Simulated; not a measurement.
# How long does CCSD(T) take for C3H4F2Ge?

C3H4F2Ge (SMILES FC1=C[C]1(F)[GeH3]) has 10 atoms, and is taken here as neutral and with spin multiplicity 1. A run at the CCSD(T)/def2-TZVPP level (259 basis functions) needed 4.2 min, on 4 threads of an Intel Xeon Platinum 8488C (Sapphire Rapids). Every run below took under five minutes.

Neighbour distances include: Ge–C 1.97 Å, C–F 1.30 to 1.40 Å, C–C 1.29 to 1.51 Å, Ge–H 1.53 to 1.54 Å. Single points, computed with an electronic-structure code. Each run used 4 threads of an Intel Xeon Platinum 8488C (Sapphire Rapids).

| Method | Basis | Energy (hartree) | Correlation energy (hartree) | HOMO–LUMO gap (eV) | Dipole (D) | Wall time | Notes |
| --- | --- | --- | --- | --- | --- | --- | --- |
| BLYP-D4 | def2-TZVPP (259 functions) | −2393.43531 | – | 5.50 | – | 2.6 s |  |
| revPBE-D4 | def2-TZVPP (259 functions) | −2393.19340 | – | 5.55 | – | 2.7 s |  |
| B97M-V | def2-TZVPP (259 functions) | −2392.97379 | – | 6.12 | – | 6.0 s |  |
| r²SCAN-D4 | def2-TZVPP (259 functions) | −2393.26913 | – | 5.99 | 1.88 | 4.6 s | also forces |
| HSE06-D4 | def2-TZVPP (259 functions) | −2392.82694 | – | 6.97 | – | 3.8 s |  |
| PBE0-D4 | def2-TZVPP (259 functions) | −2392.84150 | – | 7.76 | – | 3.3 s |  |
| r²SCAN0-D4 | def2-TZVPP (259 functions) | −2393.20720 | – | 8.06 | – | 4.4 s |  |
| PBE-QIDH | def2-TZVPP (259 functions) | −2392.45969 | – | – | – | 8.0 s | 14 frozen orbitals |
| MP2 | def2-QZVPP (494 functions) | −2391.79973 | −1.56496 | – | – | 29 s | 14 frozen orbitals |
| RPA@PBE | def2-TZVPP (259 functions) | −2391.98584 | −1.89368 | – | – | 6.5 s | 14 frozen orbitals |
| CCSD(T) | def2-TZVPP (259 functions) | −2391.47075 | −1.29157 | – | – | 4.2 min | 14 frozen orbitals |

At the same numerical settings on the same kind of machine, PBE-QIDH/def2-TZVPP took about 3.1 times as long as BLYP-D4/def2-TZVPP, RPA@PBE/def2-TZVPP about 2.5 times and CCSD(T)/def2-TZVPP about 99 times. No ratio to BLYP-D4/def2-TZVPP is drawn for r²SCAN-D4/def2-TZVPP or MP2/def2-QZVPP, since the runs differ in settings.

Each time is the wall time of a single run on a shared host, where other jobs can slow it. The times of the program are those of a development build of December 2026. Unless noted, its times include a search for a lower state from other starts. Results belong to these settings; their convergence is not shown here.
